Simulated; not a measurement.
# The cost of calculations on CAgFO

CAgFO (SMILES F[C][O][Ag]) has 4 atoms, and is taken here as neutral and with spin multiplicity 3, which need not be its ground state. A run at the r²SCAN-D4/def2-SVP level (73 basis functions) needed 10 s, on 1 thread of an AMD EPYC (Zen 3). Every run below took under a minute.

Neighbour distances: Ag–O 2.31 Å, C–F 1.35 Å, C–O 1.21 Å. Single points, run with an electronic-structure code. Settings: unrestricted. Each one ran with 1 thread of an AMD EPYC (Zen 3).

| Method | Basis | Energy (hartree) | Wall time | Notes |
| --- | --- | --- | --- | --- |
| r²SCAN-D4 | def2-SVP (73 functions) | −359.81950 | 10 s | no search from other starts; core potential |
| HF | STO-3G (42 functions) | −5355.76037 | 38 s |  |

No cost ratio is given, since the runs differ in settings. ⟨S²⟩ of the unrestricted determinant reaches 2.25, against 2.00 for a pure spin state. A busy host probably lengthened the run of HF/STO-3G.

The r²SCAN-D4/def2-SVP run was launched with `dft run input.yaml --threads 1 --pin off --max-ram 2610MiB --events-out events.jsonl --progress --plain --runs-dir runs`.

Each time is the wall time of a single run on a shared host, where other jobs can slow it. The program was a development build of December 2026, and later builds may differ in speed. Unless noted, its times include a search for a lower state from other starts. The results hold for the settings shown, and need not be converged.
